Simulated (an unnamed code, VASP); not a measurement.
# Timings for PtGa: PBE and r²SCAN

The system is a crystal of composition PtGa. A run at the r²SCAN level (6 atoms, 6×6×8 k mesh) finished in 40 s in the unnamed code, on 1 thread of an Intel Xeon at 2.5 GHz (Skylake/Cascade Lake).

Starting cell: 2 atoms, space group P6/mmm, edges of 3.446, 3.446 and 3.800 Å, angles of 90°, 90° and 120°, 19.54 Å³ per atom. Relaxation of cell and atoms, computed with VASP 6.6.1. Settings: plane waves to 500 eV with PAW (Ga_d, Pt); a 6×6×4 k mesh; no spin polarisation; PBE. Result: relaxed volume 17.19 Å³/atom, no gap.

Another cell: 6 atoms, space group P6/mmm, edges of 5.445, 5.445 and 4.242 Å, angles of 90°, 90° and 120°, 18.15 Å³ per atom. Single point with forces and stress, computed with the unnamed code. Settings: plane waves to 500 eV with PAW; a 6×6×8 k mesh; no spin polarisation. r²SCAN took 40 s on 1 thread of an Intel Xeon at 2.5 GHz (Skylake/Cascade Lake). Result: no gap, pressure −4.7 GPa.

The r²SCAN run was launched with `dft run input.yaml --threads 1 --pin off --max-ram 2560MiB --backend cpu --events-out ev --progress --plain --runs-dir out`.

Times are wall-clock times, each measured once on a host shared with other jobs, which makes it rough. The unnamed code was a development build of December 2026, and later builds may differ in speed. Results belong to these settings; their convergence is not shown here.
